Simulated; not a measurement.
# Cs2HgF4 at 2 levels of theory: results, times and hardware

The system is a crystal of composition Cs2HgF4. A relaxation of cell and atoms at the r²SCAN+rVV10 level (7 atoms, 4×4×6 k mesh) finished in 72 s, on 4 threads of an Arm Neoverse V2. Every run below took under five minutes.

Starting cell: 7 atoms, space group P-42m, edges of 7.165, 7.165 and 3.634 Å, angles of 90°, 26.65 Å³ per atom. Relaxation of cell and atoms, run with an electronic-structure code. Settings: plane waves to 500 eV with PAW; a 4×4×6 k mesh; no spin polarisation. r²SCAN+rVV10 took 72 s on 4 threads of an Arm Neoverse V2. Result: relaxed volume 24.89 Å³/atom, gap 3.47 eV.

Starting cell: 7 atoms, space group P-42m, edges of 5.370, 5.370 and 5.439 Å, angles of 90°, 22.41 Å³ per atom. Relaxation of cell and atoms, run with an electronic-structure code. Further output: fields on a grid. Settings: plane waves to 420 eV with PAW; a 4×4×4 k mesh; no spin polarisation. PBEsol took 71 s on 4 threads of an Arm Neoverse V2. Result: relaxed volume 26.65 Å³/atom, gap 2.97 eV.

The r²SCAN+rVV10 run was launched with `dft run input.yaml --threads 4 --pin off --max-ram 4608MiB --backend cpu --events-out ev --progress --plain --runs-dir out`.

Each time is the wall time of a single run on a shared host, where other jobs can slow it. The times of the program are those of a development build of December 2026. Gaps are read on the k mesh, which can miss the band edges. The results hold for the settings shown, and need not be converged.
